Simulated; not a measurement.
# Timings for Ba7CaZr8O24: PBEsol and HSE06

The system is a supercell of composition Ba7CaZr8O24. A relaxation of the atoms at the HSE06 level (40 atoms, 1×1×1 shifted k mesh) took 13 s, on one NVIDIA GB200 GPU and 8 threads of an Arm Neoverse V2. Every run below took under a minute.

Starting cell: 40 atoms, edges of 8.362 Å, angles of 90°, 14.62 Å³ per atom. Relaxation of the atoms, computed with an electronic-structure code. Further output: populations and analysis of states. Settings: plane waves to 420 eV with PAW; a 1×1×1 shifted k mesh; no spin polarisation; symmetry off. HSE06 took 13 s on one NVIDIA GB200 GPU and 8 threads of an Arm Neoverse V2. Result: gap 5.59 eV.

Starting cell: 40 atoms, edges of 8.362 Å, angles of 90°, 14.62 Å³ per atom. Its atoms' positions may differ from those above. Relaxation of the atoms, run with an electronic-structure code. Further output: populations. Settings: plane waves to 420 eV with PAW; a 1×1×1 shifted k mesh; no spin polarisation; symmetry off. PBEsol took 7.1 s on one NVIDIA GB200 GPU and 8 threads of an Arm Neoverse V2. Result: gap 3.98 eV.

The HSE06 run was launched with `dft run in.yaml --threads 8 --pin off --max-ram 118750MiB --runs-dir r --events-out ev --progress --plain --backend cuda --devices 0, --max-vram 170GiB`.

Each time is the wall time of a single run on a shared host, where other jobs can slow it. Other jobs may have used the GPU too. The times of the program are those of a development build of December 2026. Gaps lie between the cell's highest filled and lowest empty level on the k mesh. The 1×1×1 mesh is coarse, and a denser one would cost more. The results hold for the settings shown, and need not be converged.
